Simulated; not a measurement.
# What PBE and r²SCANh cost for CH7Sn

CH7Sn has 9 atoms, and is taken here as neutral and with spin multiplicity 2. A geometry optimisation at the r²SCANh/def2-SVP level (75 basis functions) finished in 39 s, on 2 threads of an Intel Xeon Platinum 8375C (Ice Lake). Every run below took under a minute.

Neighbour distances at the start: Sn–H 1.72 Å, C–H 1.09 to 1.10 Å. No bond of normal length joins CH4 and SnH3, which come within 3.00 Å. Geometry optimisation, run with an electronic-structure code. Settings: def2-SVP (75 functions); unrestricted; core potential. r²SCANh took 39 s on 2 threads of an Intel Xeon Platinum 8375C (Ice Lake). Result: energy −256.54972 hartree, dipole 0.35 D.

Neighbour distances at the start: Sn–H 1.75 Å, C–H 1.11 Å. No bond of normal length joins SnH3 and CH4, which come within 2.94 Å. Geometry optimisation, computed with an electronic-structure code. Settings: def2-SVP (75 functions); unrestricted; core potential. PBE took 9.0 s on 2 threads of an Arm Neoverse V1. Result: energy −256.43200 hartree, dipole 0.24 D.

The r²SCANh run was launched with `dft run input.yaml --threads 2 --pin off --max-ram 3072MiB --backend cpu --events-out ev --progress --plain --runs-dir out`.

Times are wall-clock times, each measured once on a host shared with other jobs, which makes it rough. The times of the program are those of a development build of December 2026. Unless noted, its times include a search for a lower state from other starts. Results belong to these settings; their convergence is not shown here.
